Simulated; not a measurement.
# What HF and r²SCAN cost for GeNH5Se

GeNH5Se (SMILES [NH3+][GeH-][SeH]) has 8 atoms, and is taken here as neutral and with spin multiplicity 1. A run at the r²SCAN-D4/def2-SVP level (103 basis functions) took 3.6 s, on 2 threads of an Intel Xeon at 2.5 GHz (Skylake/Cascade Lake). Every run below took under ten seconds.

Neighbour distances include: Ge–Se 2.40 Å, Ge–N 2.33 Å, Se–H 1.44 Å, Ge–H 1.62 Å. Single points, computed with an electronic-structure code. Hardware for each run: 2 threads of an Intel Xeon at 2.5 GHz (Skylake/Cascade Lake).
- r²SCAN-D4 (def2-SVP, 103 functions; no search from other starts): 3.6 s; energy −4535.70448 hartree
- HF (STO-3G, 46 functions): 1.6 s; energy −4481.94217 hartree

No ratio is drawn from the two times, since the runs differ in settings.

The r²SCAN-D4/def2-SVP run was launched with `dft run input.yaml --threads 2 --pin off --max-ram 4350MiB --events-out events.jsonl --progress --plain --runs-dir runs`.

Times are wall-clock times, each measured once on a shared host, where other jobs can slow it. The times of the program are those of a development build of December 2026. Unless noted, its times include a search for a lower state from other starts. Results belong to these settings; their convergence is not shown here.
